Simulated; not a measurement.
# The cost of calculations on CH4BISi

CH4BISi (SMILES [SiH3]C=BI) has 8 atoms, and is taken here as neutral and with spin multiplicity 1. A run at the r²SCAN-D4/def2-SVP level (92 basis functions) took 4.8 s, on 1 thread of an Intel Xeon at 2.5 GHz (Skylake/Cascade Lake). Every run below took under ten seconds.

Neighbour distances include: B–I 2.05 Å, Si–C 1.89 Å, B–C 1.38 Å, Si–H 1.46 to 1.47 Å. Single points, computed with an electronic-structure code. Hardware for each run: 1 thread of an Intel Xeon at 2.5 GHz (Skylake/Cascade Lake).

| Method | Basis | Energy (hartree) | Wall time | Notes |
| --- | --- | --- | --- | --- |
| r²SCAN-D4 | def2-SVP (92 functions) | −652.42714 | 4.8 s | no search from other starts; core potential |
| HF | STO-3G (50 functions) | −7200.36292 | 1.6 s |  |

No cost ratio is given, since the runs differ in settings.

The r²SCAN-D4/def2-SVP run was launched with `dft run input.yaml --threads 1 --pin off --max-ram 2610MiB --events-out events.jsonl --progress --plain --runs-dir runs`.

Times are wall-clock times, each measured once on a host shared with other jobs, which makes it rough. The times of the program are those of a development build of December 2026. Unless noted, its times include a search for a lower state from other starts. The results hold for the settings shown, and need not be converged.
